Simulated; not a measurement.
# How long does CCSD(T) take for CH4Al2Si?

CH4Al2Si (SMILES [CH3][Al]1[AlH][Si]1) has 8 atoms, and is taken here as neutral and with spin multiplicity 1. A run at the CCSD(T)/def2-SVP level (88 basis functions) needed 2.8 s, on 1 thread of an Intel Xeon 6975P-C (Granite Rapids). Every run below took under ten seconds.

Neighbour distances include: Al–Si 2.28 to 2.29 Å, Al–Al 2.75 Å, Al–C 1.97 Å, Al–H 1.61 Å. Single points, computed with an electronic-structure code. Hardware for each run: 1 thread of an Intel Xeon 6975P-C (Granite Rapids).

| Method | Basis | Energy (hartree) | Correlation energy (hartree) | HOMO–LUMO gap (eV) | Dipole (D) | Wall time | Notes |
| --- | --- | --- | --- | --- | --- | --- | --- |
| PBE0 | def2-TZVPD (202 functions) | −814.45810 | – | 2.89 | 2.13 | 6.6 s | also forces |
| MP2 | def2-TZVPP (213 functions) | −813.38033 | −0.44490 | – | – | 5.4 s | 16 frozen orbitals |
| CCSD(T) | def2-SVP (88 functions) | −813.04810 | −0.42416 | – | – | 2.8 s | 16 frozen orbitals |

No ratio to PBE0/def2-TZVPD is drawn for MP2/def2-TZVPP or CCSD(T)/def2-SVP, since the runs differ in settings.

Another geometry was used too. Neighbour distances include: Al–Si 2.37 to 2.38 Å, Al–Al 2.69 Å, Al–C 2.06 Å, Al–H 1.71 Å. Single point, run with an electronic-structure code. Settings: def2-SVP (88 functions); no search from other starts. r²SCAN-D4 took 1.5 s on 1 thread of an Intel Xeon 6975P-C (Granite Rapids). Result: energy −814.43186 hartree, HOMO–LUMO gap 1.43 eV.

The CCSD(T)/def2-SVP run was launched with `dft run input.yaml --threads 1 --pin off --max-ram 2610MiB --events-out events.jsonl --progress --plain --runs-dir runs`.

Each time is the wall time of a single run on a host shared with other jobs, which makes it rough. The program was a development build of December 2026, and later builds may differ in speed. Unless noted, its times include a search for a lower state from other starts. Results belong to these settings; their convergence is not shown here.
